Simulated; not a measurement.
The cost of calculations on SnHSeCl3

SnHSeCl3 (SMILES [Cl][Sn]([Cl])([Cl])[SeH]) has 6 atoms, and is taken here as neutral and with spin multiplicity 3, which need not be its ground state. A run at the PBE0/def2-TZVPD level (260 basis functions) finished in 63 s, on 2 threads of an Intel Xeon Platinum 8259CL (Cascade Lake). Every run below took under five minutes.

Neighbour distances: Sn–Se 2.50 Å, Sn–Cl 2.33 Å, Se–H 1.47 Å. Single point, run with an electronic-structure code. Settings: def2-TZVPD (260 functions); unrestricted; core potential. PBE0 took 63 s on 2 threads of an Intel Xeon Platinum 8259CL (Cascade Lake). Result: energy −3996.41567 hartree.

Another geometry was used too. Neighbour distances: Sn–Se 2.56 Å, Sn–Cl 2.33 to 2.34 Å, Se–H 1.45 Å. Single point, run with an electronic-structure code. Settings: def2-SVP (117 functions); unrestricted; no search from other starts; core potential. r²SCAN-D4 took 5.1 s on 2 threads of an Intel Xeon Platinum 8259CL (Cascade Lake). Result: energy −3996.36649 hartree.

The PBE0/def2-TZVPD run was launched with:
    dft run input.yaml --threads 2 --pin off --max-ram 5220MiB --events-out events.jsonl --progress --plain --runs-dir runs

Each time is the wall time of a single run on a shared host, where other jobs can slow it. The program was a development build of December 2026, and later builds may differ in speed. Unless noted, its times include a search for a lower state from other starts. The results hold for the settings shown, and need not be converged.
